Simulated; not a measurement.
# How long does MP2 take for MnF6?

MnF6 has 7 atoms, and is taken here with a charge of −2 and with spin multiplicity 2. A run at the MP2/def2-TZVPD level (288 basis functions) needed 27 s, on 4 threads of an Intel Xeon 6975P-C (Granite Rapids), building on an earlier run. Every run below took under five minutes.

Neighbour distances: Mn–F 1.86 Å. Single points, run with an electronic-structure code. Settings: def2-TZVPD (288 functions); unrestricted; no search from other starts; started from an earlier run. Hardware for each run: 4 threads of an Intel Xeon 6975P-C (Granite Rapids).

| Method | Energy (hartree) | Correlation energy (hartree) | Wall time | Notes |
| --- | --- | --- | --- | --- |
| PBE-D4 | −1749.75876 | – | 13 s |  |
| B97M-V | −1750.03028 | – | 42 s |  |
| r²SCAN-D4 | −1750.27725 | – | 26 s |  |
| HF | −1746.66936 | – | 28 s |  |
| BHLYP-D4 | −1750.20099 | – | 34 s |  |
| PBE0-D4 | −1749.70150 | – | 27 s |  |
| ωB97M-V | −1750.27009 | – | 69 s |  |
| PBE-QIDH | −1749.44912 | – | 27 s | 11 frozen orbitals |
| MP2 | −1748.73554 | −2.06617 | 27 s | 11 frozen orbitals |

No ratio to PBE-D4 is drawn for the higher levels, because of a start from an earlier run. The highest filled level lies above zero in at least one run, where the extra charge is then held only by the finite basis. ⟨S²⟩ of the unrestricted determinant reaches 1.77, against 0.75 for a pure spin state.

The MP2 run was launched with `dft run in.yaml --threads 4 --pin off --events-out ev --progress --plain --max-ram 8704MiB`.

Each time is the wall time of a single run on a host shared with other jobs, which makes it rough. The times of the program are those of a development build of December 2026. Results belong to these settings; their convergence is not shown here.
